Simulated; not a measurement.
# Timings for AuB7: PBE, CCSD(T) and more

AuB7 has 8 atoms, and is taken here with a charge of +1 and with spin multiplicity 2. A run at the CCSD(T)/def2-SVP level (130 basis functions) needed 93 s, on 4 threads of an Arm Neoverse V2, building on an earlier run.

Neighbour distances: Au–B 2.07 Å, B–B 1.58 to 1.86 Å. Single points, run with an electronic-structure code. Settings: unrestricted; no search from other starts; core potential; started from an earlier run. Each run used 4 threads of an Arm Neoverse V2.

| Method | Basis | Energy (hartree) | Correlation energy (hartree) | Wall time | Notes |
| --- | --- | --- | --- | --- | --- |
| LDA | def2-TZVP (257 functions) | −307.16019 | – | 2.8 s |  |
| PBE-D4 | def2-TZVP (257 functions) | −309.04723 | – | 6.5 s | also forces |
| r²SCAN-D4 | def2-TZVP (257 functions) | −309.21581 | – | 14 s |  |
| HF | def2-TZVP (257 functions) | −307.10443 | – | 14 s |  |
| PBE0-D4 | def2-TZVP (257 functions) | −309.01704 | – | 11 s |  |
| r²SCAN0-D4 | def2-TZVP (257 functions) | −309.13270 | – | 19 s |  |
| MP2 | def2-TZVP (257 functions) | −308.19327 | −1.08883 | 8.5 s | 7 frozen orbitals |
| CCSD(T) | def2-SVP (130 functions) | −307.88059 | −0.96511 | 93 s | 7 frozen orbitals |

No ratio to PBE-D4/def2-TZVP is drawn for the higher levels, since the runs differ in settings. ⟨S²⟩ of the unrestricted determinant reaches 0.91, against 0.75 for a pure spin state.

The CCSD(T)/def2-SVP run was launched with `dft run in.yaml --threads 4 --pin off --events-out ev --progress --plain --max-ram 4787MiB`.

Times are wall-clock times, each measured once on a shared host, where other jobs can slow it. The times of the program are those of a development build of December 2026. Results belong to these settings; their convergence is not shown here.
